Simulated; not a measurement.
# C2H10AsIn at 3 levels of theory: results, times and hardware

C2H10AsIn (SMILES C[AsH+](C)[InH3-]) has 14 atoms, and is taken here as neutral and with spin multiplicity 1. A run at the CCSD(T)/def2-SVP level (136 basis functions) needed 53 s, on 2 threads of an Arm Neoverse V1. Every run below took under a minute.

Neighbour distances include: In–As 2.83 Å, C–As 1.95 Å, In–H 1.74 Å, As–H 1.52 Å. Single points, run with an electronic-structure code. Settings: core potential. Hardware for each run: 2 threads of an Arm Neoverse V1.

| Method | Basis | Energy (hartree) | Correlation energy (hartree) | Wall time | Notes |
| --- | --- | --- | --- | --- | --- |
| MP2 | def2-TZVPP (300 functions) | −2505.92094 | −0.95534 | 16 s | 15 frozen orbitals |
| CCSD(T) | def2-SVP (136 functions) | −2505.31315 | −0.72602 | 53 s | 15 frozen orbitals |

No cost ratio is given, since the runs differ in settings.

Another geometry was used too. Neighbour distances include: In–As 2.82 Å, C–As 1.96 Å, In–H 1.70 to 1.71 Å, As–H 1.50 Å. Single point, computed with an electronic-structure code. Settings: def2-SVP (136 functions); no search from other starts; core potential. r²SCAN-D4 took 3.9 s on 2 threads of an Arm Neoverse V1. Result: energy −2507.86971 hartree, HOMO–LUMO gap 5.53 eV.

The CCSD(T)/def2-SVP run was launched with `dft run input.yaml --threads 2 --pin off --max-ram 6090MiB --events-out events.jsonl --progress --plain --runs-dir runs`.

Times are wall-clock times, each measured once on a shared host, where other jobs can slow it. The program was a development build of December 2026, and later builds may differ in speed. Unless noted, its times include a search for a lower state from other starts. The results hold for the settings shown, and need not be converged.
